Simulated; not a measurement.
# Timings for In15NO24: PBE, HSE06 and more

The system is a supercell of composition In15NO24 with a charge of +1 per cell. A run at the HSE06 level (40 atoms, 1×1×1 shifted k mesh) needed 91 s, on 8 threads of an Intel Xeon 6975P-C (Granite Rapids), building on an earlier run. Every run below took under five minutes.

Cell: 40 atoms, edges of 8.910 Å, angles of 109.5°, 13.61 Å³ per atom. Single points with forces, computed with an electronic-structure code. Settings: a 1×1×1 shifted k mesh; spin-polarised; total moment held. Each run used 8 threads of an Intel Xeon 6975P-C (Granite Rapids).

| Method | Basis | Gap (eV) | Largest force (eV/Å) | Net moment (μB) | Wall time | Notes |
| --- | --- | --- | --- | --- | --- | --- |
| PBE | PAW (an earlier set), 550 eV | 0.64 | 0.044 | 1.00 | 9.0 s |  |
| r²SCAN | PAW (an earlier set), 500 eV | 0.94 | 0.567 | 1.00 | 11 s |  |
| HSE06 | PAW (an earlier set), 420 eV | 2.06 | 1.581 | 1.00 | 91 s | started from an earlier run; also populations, field gradients and analysis of states |

No ratio to PBE is drawn for r²SCAN or HSE06, since the runs differ in settings. At one k point in this cell, the results of HSE06 may be off.

The HSE06 run was launched with `dft run input.yaml --threads 8 --pin off --max-ram 18841MiB --backend cpu --events-out ev --progress --plain --runs-dir out`.

Each time is the wall time of a single run on a shared host, where other jobs can slow it. The program was a development build of December 2026, and later builds may differ in speed. With spin, its times can include a search for a lower state. Gaps lie between the cell's highest filled and lowest empty level on the k mesh. The 1×1×1 mesh is coarse, and a denser one would cost more. Results belong to these settings; their convergence is not shown here.
